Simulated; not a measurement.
# How long does CCSD take for CH5AlSn?

CH5AlSn has 8 atoms, and is taken here with a charge of +1 and with spin multiplicity 2. A run at the CCSD/def2-SVP level (83 basis functions) needed 71 s, on 2 threads of an Intel Xeon Platinum 8259CL (Cascade Lake). Every run below took under five minutes.

Neighbour distances include: Al–Sn 2.54 Å, Sn–C 2.26 Å, Al–C 1.92 Å, Sn–H 1.71 Å. Single point with forces, computed with an electronic-structure code. Settings: def2-TZVPD (181 functions); unrestricted; no search from other starts; core potential. r²SCAN50 took 12 s on 2 threads of an Intel Xeon Platinum 8259CL (Cascade Lake). Result: energy −497.46400 hartree.

Another geometry was used too. Neighbour distances include: Al–Sn 2.51 Å, Sn–C 2.33 Å, Al–C 2.15 Å, Sn–H 1.73 to 1.94 Å. The geometry need not be a minimum. Single point, run with an electronic-structure code. Settings: def2-SVP (83 functions); unrestricted; core potential. CCSD (10 frozen orbitals) took 71 s on 2 threads of an Intel Xeon Platinum 8259CL (Cascade Lake). Result: energy −495.88773 hartree, correlation energy −0.32616 hartree.

The CCSD/def2-SVP run was launched with `dft run in.yaml --threads 2 --pin off --events-out ev --progress --plain --max-ram 4352MiB`.

Each time is the wall time of a single run on a host shared with other jobs, which makes it rough. The program was a development build of December 2026, and later builds may differ in speed. Unless noted, its times include a search for a lower state from other starts. The results hold for the settings shown, and need not be converged.
